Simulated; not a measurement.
The cost of calculations on CAlBSe

CAlBSe (SMILES B1=[C-][Al+][Se]1) has 4 atoms, and is taken here as neutral and with spin multiplicity 1. A run at the r²SCAN-D4/def2-SVP level (78 basis functions) finished in 6.0 s, on 1 thread of an AMD EPYC (Zen 3). Every run below took under ten seconds.

Neighbour distances: Al–Se 2.52 Å, B–Se 1.88 Å, Al–C 1.94 Å, B–C 1.39 Å. Single points, computed with an electronic-structure code. Hardware for each run: 1 thread of an AMD EPYC (Zen 3).

Method     Basis                    Energy (hartree)  Wall time  Notes
r²SCAN-D4  def2-SVP (78 functions)  −2706.30185       6.0 s      no search from other starts
HF         STO-3G (37 functions)    −2674.12776       2.0 s

No ratio is drawn from the two times, since the runs differ in settings. A busy host probably lengthened the run of HF/STO-3G.

The r²SCAN-D4/def2-SVP run was launched with:
    dft run input.yaml --threads 1 --pin off --max-ram 2610MiB --events-out events.jsonl --progress --plain --runs-dir runs

Each time is the wall time of a single run on a shared host, where other jobs can slow it. The program was a development build of December 2026, and later builds may differ in speed. Unless noted, its times include a search for a lower state from other starts. The results hold for the settings shown, and need not be converged.
